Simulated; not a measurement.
# What r²SCAN and CCSD(T) cost for Si2H3OCl

Si2H3OCl (SMILES [SiH3]O[Si]Cl) has 7 atoms, and is taken here as neutral and with spin multiplicity 1. A run at the CCSD(T)/def2-TZVP level (160 basis functions) finished in 11 s, on 2 threads of an Intel Xeon Gold 6455B (Sapphire Rapids). Every run below took under a minute.

Neighbour distances: Si–Cl 2.14 Å, Si–O 1.65 to 1.69 Å, Si–H 1.49 Å. Single points, computed with an electronic-structure code. Each run used 2 threads of an Intel Xeon Gold 6455B (Sapphire Rapids).

| Method | Basis | Energy (hartree) | Correlation energy (hartree) | HOMO–LUMO gap (eV) | Dipole (D) | Wall time | Notes |
| --- | --- | --- | --- | --- | --- | --- | --- |
| PBE0 | def2-TZVPD (199 functions) | −1115.90347 | – | 5.43 | 1.19 | 3.3 s | also forces |
| CCSD(T) | def2-TZVP (160 functions) | −1114.86235 | −0.70520 | – | – | 11 s | 16 frozen orbitals |

No ratio is drawn from the two times, since the runs differ in settings.

Another geometry was used too. Neighbour distances: Si–Cl 2.06 Å, Si–O 1.61 to 1.63 Å, Si–H 1.46 Å. Single point, run with an electronic-structure code. Settings: def2-SVP (83 functions); no search from other starts. r²SCAN-D4 took 0.64 s on 2 threads of an Intel Xeon Gold 6455B (Sapphire Rapids). Result: energy −1115.79332 hartree, HOMO–LUMO gap 3.75 eV.

The CCSD(T)/def2-TZVP run was launched with `dft run input.yaml --threads 2 --pin off --max-ram 4350MiB --events-out events.jsonl --progress --plain --runs-dir runs`.

Times are wall-clock times, each measured once on a shared host, where other jobs can slow it. The program was a development build of December 2026, and later builds may differ in speed. Unless noted, its times include a search for a lower state from other starts. Results belong to these settings; their convergence is not shown here.
